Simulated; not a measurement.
What PBE and CCSD(T) cost for C2H6SZn

C2H6SZn (SMILES CS[CH2][ZnH]) has 10 atoms, and is taken here as neutral and with spin multiplicity 1. A run at the CCSD(T)/def2-TZVPP level (252 basis functions) finished in 2.3 min, on 4 threads of an Arm Neoverse V2. Every run below took under five minutes.

Neighbour distances: Zn–C 1.95 Å, C–S 1.79 to 1.81 Å, Zn–H 1.54 Å, C–H 1.09 Å. Single points, run with an electronic-structure code. Each one ran with 4 threads of an Arm Neoverse V2.

Method     Basis                       Energy (hartree)  Correlation energy (hartree)  HOMO–LUMO gap (eV)  Dipole (D)  Wall time  Notes
PBE-D4     def2-TZVPP (252 functions)  −2256.88386       –                             3.50                1.26        2.3 s      also forces
r²SCAN-D4  def2-TZVPP (252 functions)  −2257.33861       –                             4.02                1.35        4.6 s      also forces
PBE0-D4    def2-TZVPP (252 functions)  −2256.94683       –                             5.33                –           3.0 s
ωB97M-V    def2-TZVPP (252 functions)  −2257.25701       –                             8.87                1.37        11 s       also forces
ωB97X-V    def2-TZVPP (252 functions)  −2257.17673       –                             9.34                –           7.5 s
B2PLYP     def2-TZVPP (252 functions)  −2256.94075       –                             –                   –           5.5 s      16 frozen orbitals
MP2        def2-QZVPP (464 functions)  −2255.74992       −1.12499                      –                   –           19 s       16 frozen orbitals
CCSD(T)    def2-TZVPP (252 functions)  −2255.65239       −1.08395                      –                   –           2.3 min    16 frozen orbitals

On like hardware and at like settings, r²SCAN-D4/def2-TZVPP took about 2.0 times as long as PBE-D4/def2-TZVPP, and ωB97M-V/def2-TZVPP about 4.8 times. No ratio to PBE-D4/def2-TZVPP is drawn for the other higher levels, since the runs differ in settings.

The CCSD(T)/def2-TZVPP run was launched with:
    dft run in.yaml --threads 4 --pin off --events-out ev --progress --plain --max-ram 10444MiB

Times are wall-clock times, each measured once on a host shared with other jobs, which makes it rough. The times of the program are those of a development build of December 2026. Unless noted, its times include a search for a lower state from other starts. The results hold for the settings shown, and need not be converged.
